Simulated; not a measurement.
# What PBE and CCSD(T) cost for BH2OI

BH2OI (SMILES OBI) has 5 atoms, and is taken here as neutral and with spin multiplicity 1. A run at the CCSD(T)/def2-TZVPP level (140 basis functions) needed 25 s, on 2 threads of an Arm Neoverse V2. Every run below took under a minute.

Neighbour distances: B–I 2.15 Å, B–O 1.34 Å, O–H 0.96 Å, B–H 1.19 Å. Single points, run with an electronic-structure code. Settings: def2-TZVPP (140 functions); core potential. Hardware for each run: 2 threads of an Arm Neoverse V2.
- PBE-D4: 1.1 s; energy −398.96918 hartree
- r²SCAN-D4: 2.5 s; energy −399.16417 hartree
- B3LYP-D4: 1.5 s; energy −399.20891 hartree
- PBE0-D4: 1.4 s; energy −399.00057 hartree, HOMO–LUMO gap 6.89 eV
- ωB97M-V: 5.5 s; energy −399.04784 hartree
- CCSD(T) (6 frozen orbitals): 25 s; energy −398.33649 hartree, correlation energy −0.84230 hartree

On like hardware and at like settings, r²SCAN-D4 took about 2.2 times as long as PBE-D4, ωB97M-V about 4.8 times and CCSD(T) about 21 times.

The CCSD(T) run was launched with `dft run in.yaml --threads 2 --pin off --events-out ev --progress --plain --max-ram 4352MiB`.

Each time is the wall time of a single run on a shared host, where other jobs can slow it. The program was a development build of December 2026, and later builds may differ in speed. Unless noted, its times include a search for a lower state from other starts. Results belong to these settings; their convergence is not shown here.
